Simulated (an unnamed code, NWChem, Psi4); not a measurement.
# What PBE and CCSD(T) cost for Si2H6

Si2H6 has 8 atoms, and is taken here as neutral and with spin multiplicity 1. A run at the CCSD(T)/cc-pV(Q+d)Z level (308 basis functions) took 7.5 s in the unnamed code, on one NVIDIA H100 GPU and 2 threads of an AMD EPYC 7R13 (Zen 3).

Neighbour distances: Si–Si 2.34 Å, Si–H 1.49 Å. Single points, run with the unnamed code.

| Method | Basis | Energy (hartree) | Correlation energy (hartree) | HOMO–LUMO gap (eV) | Wall time | Hardware | Notes |
| --- | --- | --- | --- | --- | --- | --- | --- |
| PBE | STO-3G (24 functions) | −575.52943 | – | 10.32 | 0.39 s | 1 thread, AMD EPYC 7R13 (Zen 3) |  |
| r²SCAN | STO-3G (24 functions) | −575.82119 | – | – | 0.81 s | 1 thread, AMD EPYC 7R13 (Zen 3) |  |
| HF | STO-3G (24 functions) | −574.69378 | – | – | 0.12 s | 1 thread, AMD EPYC 7R13 (Zen 3) | unrestricted |
| B3LYP | STO-3G (24 functions) | −575.88590 | – | – | 0.45 s | 1 thread, AMD EPYC 7R13 (Zen 3) |  |
| HSE06 | STO-3G (24 functions) | −575.61276 | – | – | 0.51 s | 1 thread, AMD EPYC 7R13 (Zen 3) |  |
| ωB97M-V | STO-3G (24 functions) | −575.89691 | – | 16.66 | 2.0 s | 1 thread, AMD EPYC 7R13 (Zen 3) |  |
| PBE-QIDH | STO-3G (24 functions) | −575.42344 | – | – | 0.63 s | 1 thread, AMD EPYC 7R13 (Zen 3) | 10 frozen orbitals |
| RPA@PBE | STO-3G (24 functions) | −574.87906 | −0.19929 | – | 0.57 s | 1 thread, AMD EPYC 7R13 (Zen 3) | 10 frozen orbitals |
| SC-NEVPT2(8,8) | STO-3G (24 functions) | −574.79868 | – | – | 6.5 s | 1 thread, AMD EPYC 7R13 (Zen 3) | frozen core |
| CCSD(T) | STO-3G (24 functions) | −574.81828 | −0.12450 | – | 0.18 s | 1 thread, AMD EPYC 7R13 (Zen 3) | 10 frozen orbitals |
| CCSD(T) | cc-pV(Q+d)Z (308 functions) | −581.72294 | −0.33993 | – | 7.5 s | 1 × NVIDIA H100 + 2 threads, AMD EPYC 7R13 (Zen 3) | 10 frozen orbitals |
| BCCD(T) | STO-3G (24 functions) | −574.81827 | −0.12449 | – | 0.21 s | 1 thread, AMD EPYC 7R13 (Zen 3) | 10 frozen orbitals |
| CCSDT(Q) | STO-3G (24 functions) | −574.81868 | −0.12489 | – | 0.70 s | 1 thread, AMD EPYC 7R13 (Zen 3) | 10 frozen orbitals |
| CCSDTQ | STO-3G (24 functions) | −574.81869 | −0.12490 | – | 6.0 s | 1 thread, AMD EPYC 7R13 (Zen 3) | 10 frozen orbitals |
| full CI | STO-3G (24 functions) | −574.81869 | – | – | 13 s | 1 thread, AMD EPYC 7R13 (Zen 3) | 10 frozen orbitals |

With matching settings and hardware, SC-NEVPT2(8,8)/STO-3G took about 3.2 times as long as ωB97M-V/STO-3G, CCSDTQ/STO-3G about 2.9 times and full CI/STO-3G about 6.3 times. No ratio to ωB97M-V/STO-3G is drawn for the other higher levels, because of different hardware or settings or a very short run. CCSDTQ/STO-3G lies 0.41 millihartree below CCSD(T)/STO-3G.

Neighbour distances at the start: Si–Si 2.30 Å, Si–H 1.49 Å. Geometry optimisations, computed with the unnamed code. Each one ran with 4 threads of an Intel Xeon 6975P-C (Granite Rapids).

| Method | Basis | Energy (hartree) | Correlation energy (hartree) | Wall time | Notes |
| --- | --- | --- | --- | --- | --- |
| PBE | def2-TZVPP (168 functions) | −582.27397 | – | 2.9 s |  |
| r²SCAN | def2-TZVPP (168 functions) | −582.53203 | – | 4.2 s |  |
| PBE0 | def2-TZVPP (168 functions) | −582.33925 | – | 3.7 s |  |
| MP2 | def2-TZVPP (168 functions) | −581.63083 | −0.26518 | 6.6 s | 10 frozen orbitals |
| CCSD(T) | cc-pV(T+d)Z | −581.69968 | −0.32362 | 89 s | 10 frozen orbitals; no search from other starts |

No ratio to PBE/def2-TZVPP is drawn for the higher levels, because of different settings or possibly different numbers of steps.

Neighbour distances: Si–Si 2.34 Å, Si–H 1.49 Å. Single points, computed with Psi4 1.11. Settings: aug-cc-pVDZ (108 functions).

| Method | Energy (hartree) | Correlation energy (hartree) | HOMO–LUMO gap (eV) | Hardware | Notes |
| --- | --- | --- | --- | --- | --- |
| PBE | −582.24757 | – | 6.65 | 1 thread, Intel Xeon Platinum 8259CL (Cascade Lake) | also forces |
| M06-L | −582.57156 | – | 7.41 | 1 thread, Intel Xeon Platinum 8259CL (Cascade Lake) | also forces |
| HF | −581.34058 | – | 12.08 | 1 thread, Intel Xeon Platinum 8259CL (Cascade Lake) | also forces |
| PBE0 | −582.31574 | – | 8.29 | 1 thread, Intel Xeon Platinum 8259CL (Cascade Lake) | also forces |
| B2PLYP | −582.30082 | – | – | 1 thread, AMD EPYC 9R45 (Zen 5) | 10 frozen orbitals; density fitting for correlation |
| MP2 | −581.56464 | −0.22406 | – | 1 thread, Intel Xeon Platinum 8259CL (Cascade Lake) | 10 frozen orbitals |
| MP3 | −581.60854 | −0.26796 | – | 1 thread, Intel Xeon Platinum 8259CL (Cascade Lake) | 10 frozen orbitals |
| CCSD(T) | −581.62464 | −0.28406 | – | 1 thread, AMD EPYC 7R43 (Zen 3) | 10 frozen orbitals |

MP2 gives 79 % of the correlation energy of CCSD(T).

The geometry is the same as just above. Single points, run with NWChem 7.3.0. Settings: aug-cc-pVDZ (108 functions).

| Method | Energy (hartree) | Correlation energy (hartree) | HOMO–LUMO gap (eV) | Hardware | Notes |
| --- | --- | --- | --- | --- | --- |
| revPBE | −582.44564 | – | 6.63 | 1 thread, Intel Xeon Platinum 8488C (Sapphire Rapids) | also forces |
| r²SCAN | −582.50579 | – | 7.39 | 1 thread, Intel Xeon Platinum 8488C (Sapphire Rapids) | also forces |
| HF | −581.34058 | – | 12.08 | 1 thread, AMD EPYC 7R43 (Zen 3) | also forces |
| PBE0 | −582.31574 | – | 8.29 | 1 thread, Intel Xeon Platinum 8488C (Sapphire Rapids) | also forces |
| B2PLYP | −582.30086 | – | – | 1 thread, Intel Xeon | 10 frozen orbitals |
| MP2 | −581.56464 | −0.22406 | – | 1 thread, Intel Xeon Platinum 8488C (Sapphire Rapids) | 10 frozen orbitals; also forces |
| CCSD(T) | −581.62464 | −0.28406 | – | 1 thread, Intel Xeon Platinum 8259CL (Cascade Lake) | 10 frozen orbitals |

MP2 gives 79 % of the correlation energy of CCSD(T).

The CCSD(T)/cc-pV(Q+d)Z run was launched with `dft run in.yaml --threads 2 --pin off --events-out ev --progress --plain --max-ram 49920MiB --backend cuda --devices 0, --max-vram 37GiB`.

Times are wall-clock times, each measured once on a shared host, where other jobs can slow it. Other jobs may have used the GPU too. The times of the unnamed code are those of a development build of December 2026. Unless noted, its times include a search for a lower state from other starts. The results hold for the settings shown, and need not be converged.
